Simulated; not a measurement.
# How long does MP2 take for Ti2Al?

Ti2Al has 3 atoms, and is taken here with a charge of −1 and with spin multiplicity 1. A run at the MP2/def2-TZVPD level (139 basis functions) took 16 s, on 4 threads of an AMD EPYC 7B13 (Zen 3), building on an earlier run. Every run below took under five minutes.

Neighbour distances: Ti–Ti 2.22 Å, Ti–Al 2.53 Å. Single points, run with an electronic-structure code. Settings: no search from other starts. Each run used 4 threads of an AMD EPYC 7B13 (Zen 3).

| Method | Basis | Energy (hartree) | Correlation energy (hartree) | HOMO–LUMO gap (eV) | Wall time | Notes |
| --- | --- | --- | --- | --- | --- | --- |
| PBE-D4 | def2-TZVPD (139 functions) | −1940.67259 | – | – | 6.5 s | started from an earlier run |
| revPBE-D4 | def2-TZVPD (139 functions) | −1940.99984 | – | – | 5.5 s | started from an earlier run |
| r²SCAN-D4 | def2-TZVPD (139 functions) | −1941.11911 | – | 0.12 | 11 s | started from an earlier run; also forces |
| HF | 6-31G (67 functions) | −1938.30704 | – | 5.29 | 1.7 s |  |
| B3LYP-D4 | def2-TZVPD (139 functions) | −1941.25290 | – | 1.57 | 13 s | started from an earlier run |
| PBE0-D4 | def2-TZVPD (139 functions) | −1940.67322 | – | 1.97 | 5.0 s | started from an earlier run |
| ωB97M-V | def2-TZVPD (139 functions) | −1941.02705 | – | 4.83 | 77 s | started from an earlier run |
| MP2 | def2-TZVPD (139 functions) | −1939.25348 | −0.77706 | – | 16 s | 15 frozen orbitals; started from an earlier run |

No ratio to PBE-D4/def2-TZVPD is drawn for the higher levels, because of different settings or a start from an earlier run. The highest filled level lies above zero in at least one run, where the extra charge is then held only by the finite basis.

The MP2/def2-TZVPD run was launched with `dft run in.yaml --threads 4 --pin off --events-out ev --progress --plain --max-ram 3916MiB`.

Each time is the wall time of a single run on a shared host, where other jobs can slow it. The times of the program are those of a development build of December 2026. The results hold for the settings shown, and need not be converged.
